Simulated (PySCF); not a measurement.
# What BP86 and B3LYP cost for CeH10O5

CeH10O5 has 16 atoms, and is taken here with a charge of +3 and with spin multiplicity 1. A run at the B3LYP level (153 basis functions) finished in 30 s in PySCF, on 4 threads of an Arm Neoverse V1, building on an earlier run. Every run below took under a minute.

Neighbour distances: Ce–O 2.44 to 2.47 Å, O–H 0.99 Å. Single points with forces, run with PySCF 2.14.0. Settings: Ce lcecp-1-SVP with ECP47, O def2-SVP, H def2-SVP (153 functions); density fitting; one f electron in the core, outside the multiplicity; started from an earlier run. Each run used 4 threads of an Arm Neoverse V1.
- BP86: 24 s; energy −413.27965 hartree, HOMO–LUMO gap 5.90 eV
- B3LYP: 30 s; energy −413.23376 hartree, HOMO–LUMO gap 8.11 eV
- CAM-B3LYP: 33 s; energy −413.05943 hartree, HOMO–LUMO gap 11.35 eV
- ωB97X: 30 s; energy −413.13509 hartree, HOMO–LUMO gap 13.46 eV

No ratio to BP86 is drawn for B3LYP, CAM-B3LYP or ωB97X, because of a start from an earlier run.

The B3LYP run was launched with `OMP_NUM_THREADS=4 python run.py`.

Times are wall-clock times, each measured once on a shared host, where other jobs can slow it. The results hold for the settings shown, and need not be converged.
